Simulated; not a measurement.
# Timings for Zn32Se32F: PBEsol and HSE06

The system is a supercell of composition Zn32Se32F with a charge of −1 per cell. A run at the HSE06 level (65 atoms, 1×1×1 shifted k mesh) took 68 s, on one NVIDIA GB300 GPU and 8 threads of an Arm Neoverse V2. Every run below took under five minutes.

Cell: 65 atoms, edges of 11.267 Å, angles of 90°, 22.00 Å³ per atom. Single point with forces, populations and analysis of states, computed with an electronic-structure code. Settings: plane waves to 420 eV with PAW; a 1×1×1 shifted k mesh; no spin polarisation; symmetry off. HSE06 took 68 s on one NVIDIA GB300 GPU and 8 threads of an Arm Neoverse V2. Result: gap 3.57 eV, largest force 0.150 eV/Å.

Starting cell: 65 atoms, edges of 11.267 Å, angles of 90°, 22.00 Å³ per atom. Its atoms' positions may differ from those above. Relaxation of the atoms, run with an electronic-structure code. Further output: populations. Settings: plane waves to 420 eV with PAW; a 1×1×1 shifted k mesh; no spin polarisation; symmetry off. PBEsol took 10 s on one NVIDIA GB300 GPU and 8 threads of an Arm Neoverse V2. Result: gap 2.35 eV.

The HSE06 run was launched with `dft run in.yaml --threads 8 --pin off --max-ram 118750MiB --runs-dir r --events-out ev --progress --plain --backend cuda --devices 0,`.

Each time is the wall time of a single run on a host shared with other jobs, which makes it rough. Other jobs may have used the GPU too. The program was a development build of December 2026, and later builds may differ in speed. Gaps lie between the cell's highest filled and lowest empty level on the k mesh. Results belong to these settings; their convergence is not shown here.
